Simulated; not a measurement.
# How long does r²SCAN take for Si2NH3Cl?

Si2NH3Cl (SMILES [SiH2]=[NH+][Si]Cl) has 7 atoms, and is taken here with a charge of +1 and with spin multiplicity 1. A run at the r²SCAN-D4/def2-SVP level (83 basis functions) finished in 1.6 s, on 2 threads of an Arm Neoverse V2. Every run below took under ten seconds.

Neighbour distances: Si–Cl 2.01 Å, Si–N 1.68 to 1.87 Å, Si–H 1.45 Å, N–H 1.02 Å. Single points, computed with an electronic-structure code. Each one ran with 2 threads of an Arm Neoverse V2.

| Method | Basis | Energy (hartree) | HOMO–LUMO gap (eV) | Wall time | Notes |
| --- | --- | --- | --- | --- | --- |
| r²SCAN-D4 | def2-SVP (83 functions) | −1095.01677 | 2.24 | 1.6 s | no search from other starts |
| HF | STO-3G (35 functions) | −1081.15489 | – | 0.12 s |  |

No cost ratio is given, since the runs differ in settings.

The r²SCAN-D4/def2-SVP run was launched with `dft run input.yaml --threads 2 --pin off --max-ram 4350MiB --events-out events.jsonl --progress --plain --runs-dir runs`.

Times are wall-clock times, each measured once on a shared host, where other jobs can slow it. The program was a development build of December 2026, and later builds may differ in speed. Unless noted, its times include a search for a lower state from other starts. Results belong to these settings; their convergence is not shown here.
